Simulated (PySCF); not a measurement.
# How long does B3LYP take for C14H21NO?

C14H21NO (SMILES CC(C)(C)c1cc(N=O)cc(C(C)(C)C)c1) has 37 atoms, and is taken here as neutral and with spin multiplicity 1. An NMR calculation at the B3LYP/pcSseg-1 level (377 basis functions) finished in 4.9 min in PySCF, on 1 thread of an Intel Xeon at 2.3 GHz.

Neighbour distances: N–O 1.23 Å, C–N 1.40 Å, C–C 1.38 to 1.54 Å, C–H 1.08 to 1.09 Å. NMR calculations, computed with PySCF 2.14.0 (with in-house routines). Settings: pcSseg-1 (377 functions); density fitting. Hardware for each run: 1 thread of an Intel Xeon at 2.3 GHz.

| Method | Mean C shielding (ppm) | Mean H shielding (ppm) | HOMO–LUMO gap (eV) | Wall time |
| --- | --- | --- | --- | --- |
| PBE | 103.7 | 29.25 | 0.83 | 6.1 min |
| B3LYP | 100.4 | 29.41 | 3.07 | 4.9 min |
| PBE0 | 106.6 | 29.28 | 3.54 | 4.4 min |

No ratio to PBE is drawn for B3LYP or PBE0, because of possibly different loads on the hosts.

Each time is the wall time of a single run on a shared host, where other jobs can slow it. The results hold for the settings shown, and need not be converged.
